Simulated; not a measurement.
# Timings for NaHf31O63: PBE and r²SCAN

The system is a supercell of composition NaHf31O63 with a charge of +1 per cell. A run at the r²SCAN level (95 atoms, 1×1×1 k mesh) needed 8.9 s, on one NVIDIA H100 GPU and 4 threads of an AMD EPYC 7R13 (Zen 3). Every run below took under ten seconds.

Cell: 95 atoms, edges of 10.323, 10.425 and 10.705 Å, angles of 90°, 99.7° and 90°, 11.96 Å³ per atom. Single points with forces, computed with an electronic-structure code. Settings: a 1×1×1 k mesh; no spin polarisation. Hardware for each run: one NVIDIA H100 GPU and 4 threads of an AMD EPYC 7R13 (Zen 3).
- PBE (plane waves to 420 eV with PAW (an earlier set); started from an earlier run): 4.9 s; gap 0.06 eV, largest force 0.022 eV/Å
- r²SCAN (plane waves to 500 eV with PAW (an earlier set)): 8.9 s; gap 0.07 eV, largest force 0.207 eV/Å

No cost ratio is given, since the runs differ in settings.

Times are wall-clock times, each measured once on a host shared with other jobs, which makes it rough. Other jobs may have used the GPU too. The program was a development build of December 2026, and later builds may differ in speed. Gaps lie between the cell's highest filled and lowest empty level on the k mesh. Results belong to these settings; their convergence is not shown here.
